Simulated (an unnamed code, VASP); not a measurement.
How long does HSE06 take for ZnIn14O24?

The system is a supercell of composition ZnIn14O24 with a charge of −4 per cell. A run at the HSE06 level (39 atoms, 1×1×1 shifted k mesh) needed 97 s in the unnamed code, on 8 threads of an AMD EPYC (Zen 3).

Cell: 39 atoms, edges of 8.910 Å, angles of 109.5°, 13.96 Å³ per atom. Single points with forces, computed with the unnamed code. Settings: no spin polarisation. Hardware for each run: 8 threads of an AMD EPYC (Zen 3).

Method  Basis                         k mesh         Gap (eV)  Largest force (eV/Å)  Wall time
LDA     PAW (an earlier set), 420 eV  1×1×1 shifted  3.20      0.343                 7.4 s
PBE     PAW (an earlier set), 420 eV  2×2×2 shifted  2.05      0.043                 24 s
r²SCAN  PAW (an earlier set), 500 eV  1×1×1 shifted  3.79      0.222                 15 s
HSE06   PAW (an earlier set), 420 eV  1×1×1 shifted  4.85      0.421                 97 s

With matching settings and hardware, HSE06 took about 13 times as long as LDA. No ratio to LDA is drawn for r²SCAN, since the runs differ in settings. The gap is 1.65 eV wider with HSE06 than with LDA.

Cell: 39 atoms, edges of 8.910 Å, angles of 109.5°, 13.96 Å³ per atom. Its atoms' positions may differ from those above. Single points with forces and stress, computed with VASP 6.6.1. Settings: plane waves to 520 eV with PAW (In_d, O, Zn); a 1×1×1 k mesh; no spin polarisation.

Method  Largest force (eV/Å)  Hardware                                             Notes
PBE     0.211                 1 MPI rank, AMD EPYC (Zen 5)
PBE0    0.474                 1 × NVIDIA H100 + 1 MPI rank, AMD EPYC 7R13 (Zen 3)  PRECFOCK = Fast

The HSE06 run was launched with:
    dft run input.yaml --threads 8 --pin off --max-ram 19783MiB --backend cpu --events-out ev --progress --plain --runs-dir out

Times are wall-clock times, each measured once on a host shared with other jobs, which makes it rough. The unnamed code was a development build of December 2026, and later builds may differ in speed. Gaps lie between the cell's highest filled and lowest empty level on the k mesh. The 1×1×1 mesh is coarse, and a denser one would cost more. Results belong to these settings; their convergence is not shown here.
